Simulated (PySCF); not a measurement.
# How long does B3LYP take for C2H3GdO2?

C2H3GdO2 has 8 atoms, and is taken here with a charge of +2 and with spin multiplicity 1. A run at the B3LYP level (104 basis functions) took 4.2 s in PySCF, on 2 threads of an AMD EPYC 9R45 (Zen 5), building on an earlier run. Every run below took under ten seconds.

Neighbour distances include: Gd–O 2.12 Å, Gd–C 2.55 Å, C–O 1.30 Å, C–C 1.45 Å. Single points with forces, computed with PySCF 2.14.0. Settings: Gd lcecp-1-SVP with ECP53, O def2-SVP, C def2-SVP, H def2-SVP (104 functions); density fitting; 7 f electrons in the core, outside the multiplicity; started from an earlier run. Each one ran with 2 threads of an AMD EPYC 9R45 (Zen 5).
- PBE: 5.5 s; energy −263.38100 hartree, HOMO–LUMO gap 3.96 eV
- TPSS: 7.2 s; energy −263.66483 hartree, HOMO–LUMO gap 4.25 eV
- B3LYP: 4.2 s; energy −263.62877 hartree, HOMO–LUMO gap 5.66 eV
- TPSSh: 5.9 s; energy −263.62976 hartree, HOMO–LUMO gap 5.17 eV

No ratio to PBE is drawn for TPSS, B3LYP or TPSSh, because of a start from an earlier run.

The B3LYP run was launched with `OMP_NUM_THREADS=2 python run.py`.

Each time is the wall time of a single run on a host shared with other jobs, which makes it rough. Results belong to these settings; their convergence is not shown here.
